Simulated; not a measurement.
# C3H3NO at 2 levels of theory: results, times and hardware

C3H3NO has 8 atoms, and is taken here with a charge of +1 and with spin multiplicity 2. A run at the LC-ωPBE/x2c-TZVPPall level (197 basis functions) needed 21 s, on 2 threads of an Arm Neoverse V1. Every run below took under a minute.

Neighbour distances include: C–O 1.30 Å, C–N 1.29 to 1.51 Å, C–C 1.34 to 1.86 Å, O–H 0.97 Å. Single points, run with an electronic-structure code. Settings: unrestricted. Each one ran with 2 threads of an Arm Neoverse V1.

| Method | Basis | Energy (hartree) | Wall time | Notes |
| --- | --- | --- | --- | --- |
| LDA | def2-SVP (85 functions) | −243.44346 | 3.6 s | also forces |
| LC-ωPBE | x2c-TZVPPall (197 functions) | −245.72428 | 21 s |  |

No ratio is drawn from the two times, since the runs differ in settings.

The LC-ωPBE/x2c-TZVPPall run was launched with `dft run in.yaml --threads 2 --pin off --events-out ev --progress --plain --max-ram 4352MiB`.

Each time is the wall time of a single run on a host shared with other jobs, which makes it rough. The times of the program are those of a development build of December 2026. Unless noted, its times include a search for a lower state from other starts. The results hold for the settings shown, and need not be converged.
